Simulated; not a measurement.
# How long does MP2 take for C2H8GaN?

C2H8GaN has 12 atoms, and is taken here with a charge of −1 and with spin multiplicity 2. A run at the MP2/x2c-TZVPPall level (253 basis functions) needed 8.0 s, on 4 threads of an AMD EPYC 7B13 (Zen 3). Every run below took under a minute.

Neighbour distances include: Ga–N 1.82 Å, Ga–C 1.96 Å, C–N 1.44 Å, Ga–H 1.57 Å. Single points, run with an electronic-structure code. Settings: unrestricted. Hardware for each run: 4 threads of an AMD EPYC 7B13 (Zen 3).

| Method | Basis | Energy (hartree) | Correlation energy (hartree) | Wall time | Notes |
| --- | --- | --- | --- | --- | --- |
| r²SCAN0 | def2-TZVPP (253 functions) | −2060.51800 | – | 10 s |  |
| MP2 | x2c-TZVPPall (253 functions) | −2077.92236 | −0.83625 | 8.0 s | 12 frozen orbitals; density fitting |

No ratio is drawn from the two times, since the runs differ in settings.

The MP2/x2c-TZVPPall run was launched with `dft run in.yaml --threads 4 --pin off --events-out ev --progress --plain --max-ram 10444MiB`.

Times are wall-clock times, each measured once on a host shared with other jobs, which makes it rough. The program was a development build of December 2026, and later builds may differ in speed. Unless noted, its times include a search for a lower state from other starts. The results hold for the settings shown, and need not be converged.
